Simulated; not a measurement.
# CH3AlFO: results and run times by method

CH3AlFO (SMILES [F][Al]1[CH2][OH+]1) has 7 atoms, and is taken here with a charge of +1 and with spin multiplicity 1. A run at the CCSD(T)/def2-TZVP level (148 basis functions) needed 81 s, on 1 thread of an AMD EPYC (Zen 3).

Neighbour distances include: Al–F 1.62 Å, Al–O 1.81 Å, Al–C 1.94 Å, C–O 1.51 Å. Single points, computed with an electronic-structure code. Each run used 1 thread of an AMD EPYC (Zen 3).
- r²SCAN-D4 (def2-SVP, 75 functions; no search from other starts): 4.8 s; energy −456.79939 hartree
- HF (STO-3G, 27 functions): 0.81 s; energy −449.91569 hartree

No ratio is drawn from the two times, since the runs differ in settings.

Another geometry was used too. Neighbour distances include: Al–F 1.62 Å, Al–O 1.81 Å, Al–C 1.91 Å, C–O 1.55 Å. Single point, computed with an electronic-structure code. Settings: def2-TZVP (148 functions). CCSD(T) (8 frozen orbitals) took 81 s on 1 thread of an AMD EPYC (Zen 3). Result: energy −456.47622 hartree, correlation energy −0.74607 hartree.

The CCSD(T)/def2-TZVP run was launched with `dft run input.yaml --threads 1 --pin off --max-ram 2610MiB --events-out events.jsonl --progress --plain --runs-dir runs`.

Each time is the wall time of a single run on a shared host, where other jobs can slow it. The program was a development build of December 2026, and later builds may differ in speed. Unless noted, its times include a search for a lower state from other starts. Results belong to these settings; their convergence is not shown here.
